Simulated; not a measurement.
# Timings for C5H8B2: r²SCAN, CCSD(T) and more

C5H8B2 (SMILES BC1=CCC=C1B) has 15 atoms, and is taken here as neutral and with spin multiplicity 1. A run at the CCSD(T)/def2-SVP level (138 basis functions) needed 14 s, on 4 threads of an Arm Neoverse V2. Every run below took under a minute.

Neighbour distances: C–C 1.37 to 1.50 Å, B–C 1.54 Å, C–H 1.09 to 1.11 Å, B–H 1.21 Å. Single points, run with an electronic-structure code. Each run used 4 threads of an Arm Neoverse V2.
- MP2 (def2-TZVPP, 329 functions; 7 frozen orbitals): 5.7 s; energy −244.38082 hartree, correlation energy −0.98978 hartree
- CCSD(T) (def2-SVP, 138 functions; 7 frozen orbitals): 14 s; energy −244.04573 hartree, correlation energy −0.91764 hartree

No ratio is drawn from the two times, since the runs differ in settings.

Another geometry was used too. Neighbour distances: C–C 1.36 to 1.49 Å, B–C 1.54 Å, C–H 1.08 to 1.09 Å, B–H 1.17 Å. Single point, run with an electronic-structure code. Settings: def2-SVP (138 functions); no search from other starts. r²SCAN-D4 took 1.3 s on 4 threads of an Arm Neoverse V2. Result: energy −244.63069 hartree.

The CCSD(T)/def2-SVP run was launched with `dft run input.yaml --threads 4 --pin off --max-ram 7830MiB --events-out events.jsonl --progress --plain --runs-dir runs`.

Times are wall-clock times, each measured once on a shared host, where other jobs can slow it. The times of the program are those of a development build of December 2026. Unless noted, its times include a search for a lower state from other starts. The results hold for the settings shown, and need not be converged.
